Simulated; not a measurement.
# C3H4FGa: results and run times by method

C3H4FGa has 9 atoms, and is taken here as neutral and with spin multiplicity 1. A run at the CCSD(T)/def2-SVP level (108 basis functions) needed 9.3 s, on 2 threads of an Intel Xeon Platinum 8488C (Sapphire Rapids). Every run below took under ten seconds.

Neighbour distances: Ga–F 1.76 Å, Ga–C 1.97 to 2.36 Å, C–C 1.35 to 1.53 Å, C–H 1.09 to 1.10 Å. Single points, run with an electronic-structure code. Each one ran with 2 threads of an Intel Xeon Platinum 8488C (Sapphire Rapids).
- PBE0 (def2-TZVPD, 241 functions; also forces): 7.5 s; energy −2141.00959 hartree, HOMO–LUMO gap 6.47 eV, dipole 2.33 D
- MP2 (def2-TZVPP, 228 functions; 13 frozen orbitals): 3.9 s; energy −2139.65310 hartree, correlation energy −0.95834 hartree
- CCSD(T) (def2-SVP, 108 functions; 13 frozen orbitals): 9.3 s; energy −2139.03047 hartree, correlation energy −0.84126 hartree

No ratio to PBE0/def2-TZVPD is drawn for MP2/def2-TZVPP or CCSD(T)/def2-SVP, since the runs differ in settings.

Another geometry was used too. Neighbour distances: Ga–F 1.78 Å, Ga–C 2.08 to 2.43 Å, C–C 1.33 to 1.49 Å, C–H 1.08 to 1.09 Å. Single point, run with an electronic-structure code. Settings: def2-SVP (108 functions); no search from other starts. r²SCAN-D4 took 2.6 s on 2 threads of an Intel Xeon Platinum 8488C (Sapphire Rapids). Result: energy −2140.86981 hartree.

The CCSD(T)/def2-SVP run was launched with `dft run input.yaml --threads 2 --pin off --max-ram 4350MiB --events-out events.jsonl --progress --plain --runs-dir runs`.

Times are wall-clock times, each measured once on a host shared with other jobs, which makes it rough. The program was a development build of December 2026, and later builds may differ in speed. Unless noted, its times include a search for a lower state from other starts. Results belong to these settings; their convergence is not shown here.
